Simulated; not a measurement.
# C14H31BO2 at 3 levels of theory: results, times and hardware

C14H31BO2 has 48 atoms, and is taken here with a charge of +1 and with spin multiplicity 2. A run at the PBE0-D4/def2-TZVP level (713 basis functions) finished in 12 s, on one NVIDIA H100 GPU and 2 threads of an AMD EPYC 7R13 (Zen 3).

Neighbour distances include: B–O 1.36 to 1.37 Å, C–C 1.52 to 1.53 Å, B–C 1.59 Å, O–H 0.96 Å. Single points, computed with an electronic-structure code. Settings: def2-TZVP (713 functions); unrestricted; no search from other starts; density fitting. Each one ran with one NVIDIA H100 GPU and 2 threads of an AMD EPYC 7R13 (Zen 3).

| Method | Energy (hartree) | Wall time | Notes |
| --- | --- | --- | --- |
| PBE-D4 | −726.58359 | 9.5 s | started from an earlier run |
| LC-ωPBE | −727.02891 | 13 s | started from an earlier run |
| PBE0-D4 | −726.66367 | 12 s |  |

No ratio to PBE-D4 is drawn for LC-ωPBE or PBE0-D4, because of different settings or a start from an earlier run.

The PBE0-D4 run was launched with `dft run in.yaml --threads 2 --pin off --events-out ev --progress --plain --max-ram 32768MiB --backend cuda --devices 0, --max-vram 18GiB`.

Each time is the wall time of a single run on a host shared with other jobs, which makes it rough. Other jobs may have used the GPU too. The times of the program are those of a development build of December 2026. Results belong to these settings; their convergence is not shown here.
